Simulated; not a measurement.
# CH7AlSn at 2 levels of theory: results, times and hardware

CH7AlSn has 10 atoms, and is taken here with a charge of +1 and with spin multiplicity 2. A run at the PBE0/def2-TZVPD level (199 basis functions) took 10 s, on 2 threads of an Intel Xeon at 2.7 GHz. Every run below took under a minute.

Neighbour distances include: Al–Sn 2.67 Å, Sn–C 2.18 Å, Sn–H 1.73 Å, Al–H 1.59 Å. Single point, run with an electronic-structure code. Settings: def2-TZVPD (199 functions); unrestricted; core potential. PBE0 took 10 s on 2 threads of an Intel Xeon at 2.7 GHz. Result: energy −498.54005 hartree.

Another geometry was used too. Neighbour distances include: Al–Sn 3.00 Å, Sn–C 2.22 Å, Sn–H 1.35 to 1.63 Å, Al–H 1.48 to 1.71 Å. The geometry need not be a minimum. Single point with forces, run with an electronic-structure code. Settings: def2-TZVPD (199 functions); restricted open-shell; core potential. ωB97 took 30 s on 2 threads of an Arm Neoverse V1. Result: energy −498.39464 hartree.

The PBE0 run was launched with `dft run input.yaml --threads 2 --pin off --max-ram 4350MiB --events-out events.jsonl --progress --plain --runs-dir runs`.

Times are wall-clock times, each measured once on a host shared with other jobs, which makes it rough. The times of the program are those of a development build of December 2026. Unless noted, its times include a search for a lower state from other starts. Results belong to these settings; their convergence is not shown here.
